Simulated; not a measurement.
# What r²SCAN and PBE0 cost for C3H3F3O

C3H3F3O (SMILES CC(=O)C(F)(F)F) has 10 atoms, and is taken here as neutral and with spin multiplicity 3, which need not be its ground state. A run at the PBE0/def2-SVPD level (176 basis functions) took 6.9 s, on 2 threads of an Arm Neoverse V2. Every run below took under ten seconds.

Neighbour distances: C–F 1.32 to 1.35 Å, C–O 1.20 Å, C–C 1.50 to 1.55 Å, C–H 1.10 Å. Single point, computed with an electronic-structure code. Settings: def2-SVPD (176 functions); unrestricted. PBE0 took 6.9 s on 2 threads of an Arm Neoverse V2. Result: energy −489.90972 hartree.

Another geometry was used too. Neighbour distances: C–F 1.33 to 1.34 Å, C–O 1.19 Å, C–C 1.49 to 1.56 Å, C–H 1.09 Å. Single point, computed with an electronic-structure code. Settings: def2-SVP (113 functions); unrestricted; no search from other starts. r²SCAN-D4 took 4.2 s on 2 threads of an Arm Neoverse V2. Result: energy −490.14516 hartree.

The PBE0/def2-SVPD run was launched with `dft run input.yaml --threads 2 --pin off --max-ram 4350MiB --events-out events.jsonl --progress --plain --runs-dir runs`.

Times are wall-clock times, each measured once on a host shared with other jobs, which makes it rough. The program was a development build of December 2026, and later builds may differ in speed. Unless noted, its times include a search for a lower state from other starts. Results belong to these settings; their convergence is not shown here.
